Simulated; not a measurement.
# How long does PBE0 take for C7H5FO2?

C7H5FO2 (SMILES O=C(O)c1ccccc1F) has 15 atoms, and is taken here as neutral and with spin multiplicity 1. A geometry optimisation at the PBE0-D4/def2-TZVP level (340 basis functions) needed 38 s, on 4 threads of an Intel Xeon 6975P-C (Granite Rapids). Every run below took under a minute.

Neighbour distances at the start include: C–F 1.34 Å, C–O 1.22 to 1.35 Å, C–C 1.40 to 1.49 Å, O–H 0.98 Å. Geometry optimisations, computed with an electronic-structure code.

| Method | Basis | Energy (hartree) | Dipole (D) | Wall time | Hardware |
| --- | --- | --- | --- | --- | --- |
| PBE-D4 | def2-SVP (165 functions) | −519.11656 | 1.59 | 15 s | 4 threads, Arm Neoverse N1 |
| HF | 6-31G* (160 functions) | −517.17021 | 2.14 | 29 s | 4 threads, Arm Neoverse N1 |
| PBE0-D4 | def2-TZVP (340 functions) | −519.70962 | 1.92 | 38 s | 4 threads, Intel Xeon 6975P-C (Granite Rapids) |

No ratio to PBE-D4/def2-SVP is drawn for PBE0-D4/def2-TZVP, since the runs differ in hardware and settings.

The PBE0-D4/def2-TZVP run was launched with `dft run input.yaml --threads 4 --pin off --max-ram 10240MiB --backend cpu --events-out ev --progress --plain --runs-dir out`.

Each time is the wall time of a single run on a host shared with other jobs, which makes it rough. The program was a development build of December 2026, and later builds may differ in speed. Unless noted, its times include a search for a lower state from other starts. Results belong to these settings; their convergence is not shown here.
